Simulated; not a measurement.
# Timings for AlP2H: PBE, CCSDT(Q) and more

AlP2H has 4 atoms, and is taken here with a charge of +1 and with spin multiplicity 2. A run at the CCSDT(Q)/cc-pVDZ level (59 basis functions) finished in 3.7 min, on 1 thread of an Intel Xeon at 2.5 GHz. Every run below took under five minutes.

Neighbour distances: P–P 2.09 Å, Al–P 2.24 Å, Al–H 1.57 Å. Single points, run with an electronic-structure code. Each run used 1 thread of an Intel Xeon at 2.5 GHz.

| Method | Basis | Energy (hartree) | Correlation energy (hartree) | Wall time | Notes |
| --- | --- | --- | --- | --- | --- |
| PBE | cc-pVDZ (59 functions) | −924.98645 | – | 4.6 s | unrestricted |
| r²SCAN | cc-pVDZ (59 functions) | −925.35383 | – | 12 s | unrestricted; also forces |
| HF | cc-pVDZ (59 functions) | −923.70311 | – | 8.5 s | unrestricted |
| B3LYP | cc-pVDZ (59 functions) | −925.48506 | – | 7.0 s | unrestricted |
| BHLYP | cc-pVDZ (59 functions) | −925.42832 | – | 7.5 s | unrestricted |
| r²SCANh | cc-pVDZ (59 functions) | −925.34711 | – | 12 s | unrestricted |
| B2PLYP | cc-pVDZ (59 functions) | −925.05557 | – | 12 s | 15 frozen orbitals; unrestricted |
| MP2 | STO-3G (28 functions) | −913.33404 | −0.08775 | 5.5 s | 15 frozen orbitals; unrestricted |
| RPA@PBE | cc-pVDZ (59 functions) | −924.14259 | −0.46821 | 5.5 s | 15 frozen orbitals; unrestricted |
| MRCISD+Q(9,7) | 6-31G (41 functions) | −923.70620 | – | 14 s | frozen core; restricted open-shell |
| CCSD(T) | cc-pVDZ (59 functions) | −924.01204 | −0.31798 | 33 s | 15 frozen orbitals; restricted open-shell; also forces |
| CCSDT(Q) | cc-pVDZ (59 functions) | −924.01479 | −0.32073 | 3.7 min | 15 frozen orbitals; restricted open-shell |

No ratio to PBE/cc-pVDZ is drawn for the higher levels, because of different settings or searches for a lower state. ⟨S²⟩ of the unrestricted determinant reaches 1.46, against 0.75 for a pure spin state. CCSDT(Q)/cc-pVDZ lies 2.75 millihartree below CCSD(T)/cc-pVDZ. A busy host probably lengthened the run of MP2/STO-3G.

The CCSDT(Q)/cc-pVDZ run was launched with `dft run in.yaml --threads 1 --pin off --events-out ev --progress --plain --max-ram 2393MiB`.

Times are wall-clock times, each measured once on a shared host, where other jobs can slow it. The program was a development build of December 2026, and later builds may differ in speed. Unless noted, its times include a search for a lower state from other starts. The results hold for the settings shown, and need not be converged.
